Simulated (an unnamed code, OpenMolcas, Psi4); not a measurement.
SiHOCl2 at 9 levels of theory: results, times and hardware

SiHOCl2 (SMILES [O][SiH](Cl)Cl) has 5 atoms, and is taken here as neutral and with spin multiplicity 2. A run at the MP2/def2-TZVP level (148 basis functions) needed 6.3 s in the unnamed code, on 1 thread of an AMD EPYC 9R45 (Zen 5).

Neighbour distances: Si–Cl 2.06 Å, Si–O 1.67 Å, Si–H 1.48 Å. Single points, computed with the unnamed code. Settings: def2-TZVP (148 functions); unrestricted. Each one ran with 1 thread of an AMD EPYC 9R45 (Zen 5).

Method   Energy (hartree)  Correlation energy (hartree)  Wall time  Notes
PBE      −1285.24622       –                             17 s
r²SCAN   −1285.73281       –                             22 s
HF       −1283.54715       –                             14 s
B3LYP    −1285.89830       –                             16 s
PBE0-D4  −1285.35186       –                             14 s
ωB97M-V  −1285.76921       –                             26 s
B2PLYP   −1285.42150       –                             19 s       16 frozen orbitals
MP2      −1284.20913       −0.66197                      6.3 s      16 frozen orbitals

No ratio to PBE is drawn for the higher levels, because of searches for a lower state.

Another geometry was used too. Neighbour distances: Si–Cl 2.03 Å, Si–O 1.65 Å, Si–H 1.48 Å. Single points, computed with Psi4 1.11. Settings: 6-311+G** (118 functions); unrestricted.

Method  Energy (hartree)  Correlation energy (hartree)  Dipole (D)  Notes
PBE     −1285.21501       –                             1.51
r²SCAN  −1285.69727       –                             1.33
HF      −1283.50861       –                             1.21
ωB97X   −1285.78782       –                             1.28        also forces
MP2     −1284.02320       −0.51459                      –           16 frozen orbitals

No ratio to PBE is drawn for r²SCAN, ωB97X or MP2, since the runs differ in hardware or settings.

The geometry is the same as just above. Single points, computed with OpenMolcas 26.06. Settings: 6-311+G** (118 functions); unrestricted. Hardware for each run: 1 thread of an AMD EPYC 7R43 (Zen 3).

Method  Energy (hartree)  Dipole (D)  Notes
PBE     −1285.21501       1.51        also forces
r²SCAN  −1285.69744       1.33
HF      −1283.50861       1.21        also forces
B3LYP   −1285.86765       1.34        also forces

On like hardware and at like settings, B3LYP took about as long as PBE. No ratio to PBE is drawn for r²SCAN, since the runs differ in settings.

The MP2/def2-TZVP run was launched with:
    dft run run.yaml --threads 1 --pin off --max-ram 3480MiB --events-out events.jsonl --progress --plain --runs-dir runs

Each time is the wall time of a single run on a shared host, where other jobs can slow it. The unnamed code was a development build of December 2026, and later builds may differ in speed. Unless noted, its times include a search for a lower state from other starts. Results belong to these settings; their convergence is not shown here.
